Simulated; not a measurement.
# The cost of calculations on C4HClF3NS

C4HClF3NS (SMILES FC(F)(F)c1ncsc1Cl) has 11 atoms, and is taken here as neutral and with spin multiplicity 1. A run at the CCSD(T)/def2-SVP level (153 basis functions) needed 2.6 min, on 2 threads of an Intel Xeon at 2.5 GHz (Skylake/Cascade Lake). Every run below took under five minutes.

Neighbour distances include: C–Cl 1.71 Å, C–S 1.74 to 1.75 Å, C–F 1.34 to 1.36 Å, C–N 1.31 to 1.37 Å. Single points, computed with an electronic-structure code. Each one ran with 2 threads of an Intel Xeon at 2.5 GHz (Skylake/Cascade Lake).

| Method | Basis | Energy (hartree) | Correlation energy (hartree) | Wall time | Notes |
| --- | --- | --- | --- | --- | --- |
| MP2 | def2-TZVPP (346 functions) | −1363.97925 | −1.92494 | 62 s | 18 frozen orbitals |
| CCSD(T) | def2-SVP (153 functions) | −1362.72417 | −1.57918 | 2.6 min | 18 frozen orbitals |

No cost ratio is given, since the runs differ in settings.

Another geometry was used too. Neighbour distances include: C–Cl 1.70 Å, C–S 1.73 to 1.74 Å, C–F 1.33 to 1.35 Å, C–N 1.28 to 1.35 Å. Single point, run with an electronic-structure code. Settings: def2-SVP (153 functions); no search from other starts. r²SCAN-D4 took 7.5 s on 2 threads of an Intel Xeon at 2.5 GHz (Skylake/Cascade Lake). Result: energy −1364.75128 hartree, HOMO–LUMO gap 4.45 eV.

The CCSD(T)/def2-SVP run was launched with `dft run input.yaml --threads 2 --pin off --max-ram 5220MiB --events-out events.jsonl --progress --plain --runs-dir runs`.

Each time is the wall time of a single run on a host shared with other jobs, which makes it rough. The times of the program are those of a development build of December 2026. Unless noted, its times include a search for a lower state from other starts. The results hold for the settings shown, and need not be converged.
